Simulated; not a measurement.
# Li2ZrN2: results and run times by method

The system is a crystal of composition Li2ZrN2. A relaxation of cell and atoms at the r²SCAN+rVV10 level (5 atoms, 8×8×8 k mesh) took 61 s, on 2 threads of an Intel Xeon Platinum 8175M (Skylake). Every run below took under five minutes.

Starting cell: 5 atoms, space group I4/mmm, edges of 4.214 Å, angles of 127.6°, 127.6° and 77.3°, 9.12 Å³ per atom. Relaxation of cell and atoms, run with an electronic-structure code. Settings: plane waves to 500 eV with PAW; an 8×8×8 k mesh; no spin polarisation. r²SCAN+rVV10 took 61 s on 2 threads of an Intel Xeon Platinum 8175M (Skylake). Result: relaxed volume 9.20 Å³/atom, no gap.

Starting cell: 5 atoms, space group I4/mmm, edges of 4.982 Å, angles of 136.8°, 136.8° and 62.7°, 11.44 Å³ per atom. Relaxation of cell and atoms, computed with an electronic-structure code. Settings: plane waves to 420 eV with PAW; a 6×6×6 k mesh; no spin polarisation. PBE took 59 s on 1 thread of an Intel Xeon at 2.5 GHz (Skylake/Cascade Lake). Result: relaxed volume 9.44 Å³/atom, no gap.

The r²SCAN+rVV10 run was launched with `dft run input.yaml --threads 2 --pin off --max-ram 2211MiB --backend cpu --events-out ev --progress --plain --runs-dir out`.

Each time is the wall time of a single run on a host shared with other jobs, which makes it rough. The program was a development build of December 2026, and later builds may differ in speed. Results belong to these settings; their convergence is not shown here.
